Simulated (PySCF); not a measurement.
# What CAM-B3LYP and PBE0 cost for C2H9FGeSi

C2H9FGeSi has 14 atoms, and is taken here as neutral and with spin multiplicity 1. An NMR calculation at the PBE0/pcSseg-1 level (161 basis functions) took 46 s in PySCF, on 1 thread of an Arm Neoverse N1. Every run below took under five minutes.

Neighbour distances include: Ge–Si 2.33 Å, Si–C 1.83 Å, C–F 1.31 Å, C–C 1.43 Å. No bond of normal length joins C2H6FGeSi, H, H and H, which come within 1.38 Å. TDDFT calculation with polarisability and fields on a grid, run with PySCF 2.14.0 (with in-house routines). Settings: def2-SVPD (197 functions); density fitting. CAM-B3LYP (5 singlets and 2 triplets) took 70 s on 1 thread of an Arm Neoverse N1. Result: lowest singlet excitation 6.52 eV, HOMO–LUMO gap 9.53 eV.

The geometry is the same as above. NMR calculation with field gradients and fields on a grid, run with PySCF 2.14.0 (with in-house routines). Settings: pcSseg-1 (161 functions); density fitting. PBE0 took 46 s on 1 thread of an Arm Neoverse N1. Result: mean C shielding 88.6 ppm, mean H shielding 25.37 ppm, HOMO–LUMO gap 7.20 eV.

Times are wall-clock times, each measured once on a shared host, where other jobs can slow it. Results belong to these settings; their convergence is not shown here.
